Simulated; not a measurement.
# What PBE and HSE06 cost for Ga16P16O

The system is a supercell of composition Ga16P16O. A run at the HSE06 level (33 atoms, 1×1×1 shifted k mesh) took 12 s, on one NVIDIA H100 GPU and 2 threads of an AMD EPYC 7R13 (Zen 3). Every run below took under a minute.

Cell: 33 atoms, edges of 9.442 Å, angles of 109.5°, 19.64 Å³ per atom. Single points with forces, run with an electronic-structure code. Settings: no spin polarisation. Each one ran with one NVIDIA H100 GPU and 2 threads of an AMD EPYC 7R13 (Zen 3).

| Method | Basis | k mesh | Gap (eV) | Largest force (eV/Å) | Wall time |
| --- | --- | --- | --- | --- | --- |
| LDA | PAW (an earlier set), 420 eV | 1×1×1 shifted | 1.29 | 0.446 | 8.8 s |
| PBE | PAW (an earlier set), 420 eV | 2×2×2 shifted | 0.93 | 0.058 | 5.9 s |
| r²SCAN | PAW (an earlier set), 500 eV | 1×1×1 shifted | 1.55 | 0.421 | 4.7 s |
| HSE06 | PAW (an earlier set), 420 eV | 1×1×1 shifted | 1.96 | 0.446 | 12 s |

No ratio to PBE is drawn for r²SCAN or HSE06, since the runs differ in settings. From LDA to HSE06 the gap goes from 1.29 to 1.96 eV. At one k point in this cell, the results of HSE06 may be off.

Times are wall-clock times, each measured once on a shared host, where other jobs can slow it. Other jobs may have used the GPU too. The program was a development build of December 2026, and later builds may differ in speed. Gaps lie between the cell's highest filled and lowest empty level on the k mesh. The 1×1×1 mesh is coarse, and a denser one would cost more. Results belong to these settings; their convergence is not shown here.
